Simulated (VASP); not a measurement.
# How long does r²SCAN take for Pt3Ag?

The system is a crystal of composition Pt3Ag. A relaxation of cell and atoms at the r²SCAN level (4 atoms, 5×5×5 k mesh) finished in 6.9 min in VASP, with 1 MPI rank on an Intel Xeon. Every run below took under ten minutes.

Starting cell: 4 atoms, space group Fm-3m, edges of 4.377 Å, angles of 60°, 14.82 Å³ per atom. Relaxations of cell and atoms, run with VASP 6.6.1. Settings: a 5×5×5 k mesh; no spin polarisation.
- LDA (plane waves to 500 eV with PAW (Ag, Pt)): 36 s with 1 MPI rank on an Intel Xeon Platinum 8259CL (Cascade Lake); relaxed volume 15.14 Å³/atom, no gap
- PBEsol (plane waves to 500 eV with PAW (Ag, Pt)): 63 s with 1 MPI rank on an Intel Xeon Platinum 8259CL (Cascade Lake); relaxed volume 15.42 Å³/atom, no gap
- r²SCAN (plane waves to 550 eV with PAW (Ag, Pt)): 6.9 min with 1 MPI rank on an Intel Xeon; relaxed volume 15.81 Å³/atom, no gap

No ratio to LDA is drawn for r²SCAN, since the runs differ in hardware and settings. The time of r²SCAN includes a first relaxation with PBE, which took 2.2 min.

Each step of the r²SCAN run was launched with `mpirun -np 1 vasp_std > vasp.out`.

Each time is the wall time of a single run on a shared host, where other jobs can slow it. The results hold for the settings shown, and need not be converged.
